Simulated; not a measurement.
# Timings for Ge2: PBE, CCSDT(Q) and more

Ge2 has 2 atoms, and is taken here with a charge of +1 and with spin multiplicity 2. A run at the CCSDT(Q)/cc-pVTZ level (86 basis functions) took 3.8 min, on 1 thread of an Intel Xeon at 2.5 GHz.

Neighbour distances: Ge–Ge 2.38 Å. Single points, run with an electronic-structure code.

| Method | Basis | Energy (hartree) | Correlation energy (hartree) | Wall time | Hardware | Notes |
| --- | --- | --- | --- | --- | --- | --- |
| PBE | cc-pVTZ (86 functions) | −4153.10816 | – | 47 s | 1 thread, Intel Xeon at 2.5 GHz | unrestricted |
| r²SCAN | cc-pVTZ (86 functions) | −4153.70926 | – | 1.9 min | 1 thread, Intel Xeon at 2.5 GHz | unrestricted; also forces |
| HF | cc-pVTZ (86 functions) | −4150.51606 | – | 48 s | 1 thread, Intel Xeon at 2.5 GHz | unrestricted |
| B3LYP | cc-pVTZ (86 functions) | −4153.82707 | – | 67 s | 1 thread, Intel Xeon at 2.5 GHz | unrestricted |
| BHLYP | cc-pVTZ (86 functions) | −4153.70116 | – | 37 s | 1 thread, Intel Xeon at 2.5 GHz | unrestricted |
| r²SCAN0 | cc-pVTZ (86 functions) | −4153.67126 | – | 94 s | 1 thread, Intel Xeon at 2.5 GHz | unrestricted |
| B2PLYP | cc-pVTZ (86 functions) | −4152.90980 | – | 46 s | 1 thread, Intel Xeon at 2.5 GHz | 28 frozen orbitals; unrestricted |
| RPA@PBE | cc-pVTZ (86 functions) | −4150.73447 | −0.26320 | 65 s | 1 thread, Intel Xeon at 2.5 GHz | 28 frozen orbitals; unrestricted |
| FIC-NEVPT4(SD)(7,5) | cc-pVDZ (54 functions) | −4150.47680 | – | 54 s | 1 thread, Intel Xeon at 2.5 GHz | frozen core; restricted open-shell |
| CCSD(T) | cc-pVTZ (86 functions) | −4150.65134 | −0.16138 | 2.5 min | 1 thread, Intel Xeon at 2.5 GHz | 28 frozen orbitals; restricted open-shell; also forces |
| CCSD(T) | def2-QZVPP (178 functions) | −4150.66280 | −0.16829 | 43 s | 1 × NVIDIA H100 + 2 threads, AMD EPYC 7R13 (Zen 3) | 28 frozen orbitals; restricted open-shell |
| CCSDT(Q) | cc-pVTZ (86 functions) | −4150.65399 | −0.16403 | 3.8 min | 1 thread, Intel Xeon at 2.5 GHz | 28 frozen orbitals; restricted open-shell |
| CCSDTQ | cc-pVDZ (54 functions) | −4150.48873 | −0.14037 | 24 s | 1 × NVIDIA H100 + 2 threads, AMD EPYC 7R13 (Zen 3) | 28 frozen orbitals; restricted open-shell |
| full CI | cc-pVDZ (54 functions) | −4150.48875 | – | 32 s | 1 × NVIDIA H100 + 2 threads, AMD EPYC 7R13 (Zen 3) | 28 frozen orbitals; restricted open-shell |

No ratio to PBE/cc-pVTZ is drawn for the higher levels, because of different hardware or settings or searches for a lower state. ⟨S²⟩ of the unrestricted determinant reaches 1.80, against 0.75 for a pure spin state. CCSDT(Q)/cc-pVTZ lies 2.65 millihartree below CCSD(T)/cc-pVTZ.

Another geometry was used too. Neighbour distances: Ge–Ge 2.49 Å. Single points, run with an electronic-structure code. Hardware for each run: 1 thread of an Arm Neoverse V1.

| Method | Basis | Energy (hartree) | Correlation energy (hartree) | Wall time | Notes |
| --- | --- | --- | --- | --- | --- |
| PBE | cc-pVTZ (86 functions) | −4153.11076 | – | 31 s | unrestricted |
| MP2 | 6-31G* (70 functions) | −4150.29679 | −0.45128 | 8.5 s | 18 frozen orbitals; restricted open-shell |

No ratio is drawn from the two times, since the runs differ in settings. ⟨S²⟩ of the unrestricted determinant reaches 1.64, against 0.75 for a pure spin state.

The CCSDT(Q)/cc-pVTZ run was launched with `dft run in.yaml --threads 1 --pin off --events-out ev --progress --plain --max-ram 2393MiB`.

Times are wall-clock times, each measured once on a shared host, where other jobs can slow it. Other jobs may have used the GPU too. The times of the program are those of a development build of December 2026. Unless noted, its times include a search for a lower state from other starts. Results belong to these settings; their convergence is not shown here.
